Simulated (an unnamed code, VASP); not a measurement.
# Ga20Al4N24 at 2 levels of theory: results, times and hardware

The system is an interface cell of composition Ga20Al4N24. A run at the HSE06 level (48 atoms, 2×2×1 k mesh) finished in 25 s in the unnamed code, on one NVIDIA GB300 GPU and 8 threads of an Arm Neoverse V2.

Cell: 48 atoms, edges of 6.191, 6.191 and 13.745 Å, angles of 90°. Single point with forces, populations and analysis of states, computed with the unnamed code. Settings: plane waves to 420 eV with PAW; a 2×2×1 k mesh; no spin polarisation. HSE06 took 25 s on one NVIDIA GB300 GPU and 8 threads of an Arm Neoverse V2. Result: gap 3.46 eV, largest force 0.063 eV/Å.

The cell is the same as above. Single point with forces and stress, computed with VASP 6.6.1. Settings: plane waves to 520 eV with PAW (Al, Ga_d, N); a 3×3×1 k mesh; no spin polarisation; PBEsol. Result: gap 2.12 eV, largest force 0.014 eV/Å.

The HSE06 run was launched with `dft run in.yaml --threads 8 --pin off --max-ram 118750MiB --runs-dir r --events-out ev --progress --plain --backend cuda --devices 0,`.

Each time is the wall time of a single run on a host shared with other jobs, which makes it rough. Other jobs may have used the GPU too. The unnamed code was a development build of December 2026, and later builds may differ in speed. Gaps lie between the cell's highest filled and lowest empty level on the k mesh. The results hold for the settings shown, and need not be converged.
